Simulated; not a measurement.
How long does CCSD(T) take for C2H8S2Si?

C2H8S2Si (SMILES C[SiH2]C(S)S) has 13 atoms, and is taken here as neutral and with spin multiplicity 1. A run at the CCSD(T)/def2-SVP level (122 basis functions) took 27 s, on 2 threads of an AMD EPYC (Zen 3).

Neighbour distances include: C–S 1.83 to 1.84 Å, Si–C 1.88 to 1.91 Å, S–H 1.35 Å, Si–H 1.49 Å. Single points, run with an electronic-structure code. Hardware for each run: 2 threads of an AMD EPYC (Zen 3).

Method   Basis                       Energy (hartree)  Correlation energy (hartree)  Wall time  Notes
MP2      def2-TZVPP (300 functions)  −1165.29334       −0.83836                      24 s       17 frozen orbitals
CCSD(T)  def2-SVP (122 functions)    −1164.73930       −0.75296                      27 s       17 frozen orbitals

No cost ratio is given, since the runs differ in settings.

Another geometry was used too. Neighbour distances include: C–S 1.82 to 1.83 Å, Si–C 1.89 to 1.92 Å, S–H 1.33 Å, Si–H 1.46 to 1.47 Å. Single point, computed with an electronic-structure code. Settings: def2-SVP (122 functions); no search from other starts. r²SCAN-D4 took 5.1 s on 2 threads of an AMD EPYC (Zen 3). Result: energy −1166.37462 hartree, HOMO–LUMO gap 4.96 eV.

The CCSD(T)/def2-SVP run was launched with:
    dft run input.yaml --threads 2 --pin off --max-ram 5220MiB --events-out events.jsonl --progress --plain --runs-dir runs

Each time is the wall time of a single run on a shared host, where other jobs can slow it. The times of the program are those of a development build of December 2026. Unless noted, its times include a search for a lower state from other starts. Results belong to these settings; their convergence is not shown here.
